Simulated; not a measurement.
What HF and r²SCAN cost for C5H9FSSi

C5H9FSSi (SMILES FC1C=C(S[SiH3])CC1) has 17 atoms, and is taken here as neutral and with spin multiplicity 1. A run at the r²SCAN-D4/def2-SVP level (165 basis functions) needed 2.6 s, on 4 threads of an Arm Neoverse V1. Every run below took under ten seconds.

Neighbour distances include: Si–S 2.16 Å, C–S 1.76 Å, C–F 1.39 Å, C–C 1.33 to 1.54 Å. Single points, computed with an electronic-structure code. Each one ran with 4 threads of an Arm Neoverse V1.

Method     Basis                     Energy (hartree)  Wall time  Notes
r²SCAN-D4  def2-SVP (165 functions)  −982.82104        2.6 s      no search from other starts
HF         STO-3G (57 functions)     −969.10242        0.28 s

No ratio is drawn from the two times, since the runs differ in settings.

The r²SCAN-D4/def2-SVP run was launched with:
    dft run input.yaml --threads 4 --pin off --max-ram 7830MiB --events-out events.jsonl --progress --plain --runs-dir runs

Times are wall-clock times, each measured once on a host shared with other jobs, which makes it rough. The program was a development build of December 2026, and later builds may differ in speed. Unless noted, its times include a search for a lower state from other starts. The results hold for the settings shown, and need not be converged.
